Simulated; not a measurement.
Timings for C3H5FO2: BLYP, CCSD(T) and more

C3H5FO2 (SMILES OC=C(O)CF) has 11 atoms, and is taken here as neutral and with spin multiplicity 1. A run at the CCSD(T)/def2-TZVPP level (256 basis functions) took 64 s, on 4 threads of an AMD EPYC 9R45 (Zen 5). Every run below took under five minutes.

Neighbour distances include: C–F 1.39 Å, C–O 1.36 to 1.37 Å, C–C 1.33 to 1.49 Å, O–H 0.96 Å. Single points, run with an electronic-structure code. Each one ran with 4 threads of an AMD EPYC 9R45 (Zen 5).

Method      Basis                       Energy (hartree)  Correlation energy (hartree)  HOMO–LUMO gap (eV)  Dipole (D)  Wall time  Notes
BLYP-D4     def2-TZVPP (256 functions)  −367.67104        –                             4.34                –           0.75 s
revPBE-D4   def2-TZVPP (256 functions)  −367.64492        –                             4.47                –           0.75 s
B97M-V      def2-TZVPP (256 functions)  −367.65450        –                             5.05                –           2.5 s
r²SCAN      def2-TZVPP (256 functions)  −367.55195        –                             –                   1.49        7.5 s      also forces
HSE06-D4    def2-TZVPP (256 functions)  −367.33031        –                             5.93                –           1.1 s
PBE0-D4     def2-TZVPP (256 functions)  −367.34792        –                             6.71                –           1.1 s
r²SCAN0-D4  def2-TZVPP (256 functions)  −367.50321        –                             7.26                –           1.5 s
B2PLYP      def2-TZVPP (256 functions)  −367.48124        –                             –                   –           1.9 s      6 frozen orbitals
MP2         def2-QZVPP (492 functions)  −367.11484        −1.30595                      –                   –           8.0 s      6 frozen orbitals
RPA@PBE     def2-TZVPP (256 functions)  −367.60148        −1.87793                      –                   –           2.0 s      6 frozen orbitals
CCSD(T)     def2-TZVPP (256 functions)  −367.07536        −1.28295                      –                   –           64 s       6 frozen orbitals

On like hardware and at like settings, B2PLYP/def2-TZVPP took about 0.78 times as long as B97M-V/def2-TZVPP, RPA@PBE/def2-TZVPP about 0.80 times and CCSD(T)/def2-TZVPP about 25 times. A ratio under one can come from fewer iterations or a quieter host. No ratio to B97M-V/def2-TZVPP is drawn for MP2/def2-QZVPP, since the runs differ in settings.

The CCSD(T)/def2-TZVPP run was launched with:
    dft run in.yaml --threads 4 --pin off --events-out ev --progress --plain --max-ram 10444MiB

Times are wall-clock times, each measured once on a shared host, where other jobs can slow it. The times of the program are those of a development build of December 2026. Unless noted, its times include a search for a lower state from other starts. Results belong to these settings; their convergence is not shown here.
